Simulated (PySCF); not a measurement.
# How long does PBE0 take for C4H9GaN2?

C4H9GaN2 (SMILES CC#[N+][GaH2-][CH]=NC) has 16 atoms, and is taken here as neutral and with spin multiplicity 1. An NMR calculation at the PBE0/pcSseg-1 level (188 basis functions) took 26 s in PySCF, on 1 thread of an Arm Neoverse V2. Every run below took under a minute.

Neighbour distances include: Ga–N 2.09 Å, Ga–C 2.02 Å, C–N 1.16 to 1.44 Å, C–C 1.45 Å. NMR calculations, run with PySCF 2.14.0 (with in-house routines). Settings: pcSseg-1 (188 functions); density fitting. Each run used 1 thread of an Arm Neoverse V2.

| Method | Mean C shielding (ppm) | Mean H shielding (ppm) | HOMO–LUMO gap (eV) | Wall time | Notes |
| --- | --- | --- | --- | --- | --- |
| PBE0 | 84.5 | 27.17 | 6.33 | 26 s | continuum solvent, water |
| ωB97X-D | 84.6 | 27.42 | 9.70 | 36 s |  |

No cost ratio is given, since the runs differ in settings.

Times are wall-clock times, each measured once on a host shared with other jobs, which makes it rough. Results belong to these settings; their convergence is not shown here.
